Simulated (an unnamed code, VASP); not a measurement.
# PbSb2S4: PBEsol and r²SCAN

The system is a crystal of composition PbSb2S4. A relaxation of cell and atoms at the r²SCAN+rVV10 level (7 atoms, 6×6×4 k mesh) needed 88 s in the unnamed code, on 4 threads of an Arm Neoverse V1.

Starting cell: 7 atoms, space group C2/m, edges of 8.143, 8.143 and 6.811 Å, angles of 114.6°, 114.6° and 27.8°, 27.14 Å³ per atom. Relaxation of cell and atoms, computed with the unnamed code. Settings: plane waves to 500 eV with PAW; a 6×6×4 k mesh; no spin polarisation. r²SCAN+rVV10 took 88 s on 4 threads of an Arm Neoverse V1. Result: relaxed volume 27.48 Å³/atom, gap 0.71 eV.

The cell is the same as at the start above. Single point with forces and stress, computed with VASP 6.6.1. Settings: plane waves to 500 eV with PAW (Pb_d, S, Sb); a 6×6×4 k mesh; no spin polarisation; PBEsol with 1 MPI rank on an Intel Xeon (Emerald Rapids). Result: gap 0.42 eV, pressure 0.0 GPa, largest force 0.016 eV/Å.

The r²SCAN+rVV10 run was launched with `dft run input.yaml --threads 4 --pin off --max-ram 4608MiB --backend cpu --events-out ev --progress --plain --runs-dir out`.

Times are wall-clock times, each measured once on a host shared with other jobs, which makes it rough. The unnamed code was a development build of December 2026, and later builds may differ in speed. Gaps are read on the k mesh, which can miss the band edges. The results hold for the settings shown, and need not be converged.
